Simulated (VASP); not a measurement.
# The cost of calculations on Cu32O15Cl

The system is a supercell of composition Cu32O15Cl with a charge of +1 per cell. A run at the r²SCAN level (48 atoms, 2×2×2 k mesh) finished in 23 min in VASP, on one NVIDIA H100 GPU and 4 MPI ranks on an AMD EPYC 7R13 (Zen 3).

Cell: 48 atoms, edges of 8.520 Å, angles of 90°, 12.88 Å³ per atom. Single points with forces and stress, run with VASP 6.6.1. Settings: a 2×2×2 k mesh; no spin polarisation.
- PBE (plane waves to 520 eV with PAW (Cl, Cu, O)): 25 min with 1 MPI rank on an AMD EPYC (Zen 5); largest force 0.032 eV/Å
- r²SCAN (plane waves to 580 eV with PAW (Cl, Cu, O); also field gradients): 23 min on one NVIDIA H100 GPU and 4 MPI ranks on an AMD EPYC 7R13 (Zen 3); largest force 0.088 eV/Å

No cost ratio is given, since the runs differ in hardware and settings. The time of r²SCAN includes a first step with PBE, which took 11 min. A busy host probably lengthened the run of r²SCAN.

Each step of the r²SCAN run was launched with `mpirun -np 4 vasp_std > vasp.out`.

Times are wall-clock times, each measured once on a host shared with other jobs, which makes it rough. Other jobs may have used the GPU too. Results belong to these settings; their convergence is not shown here.
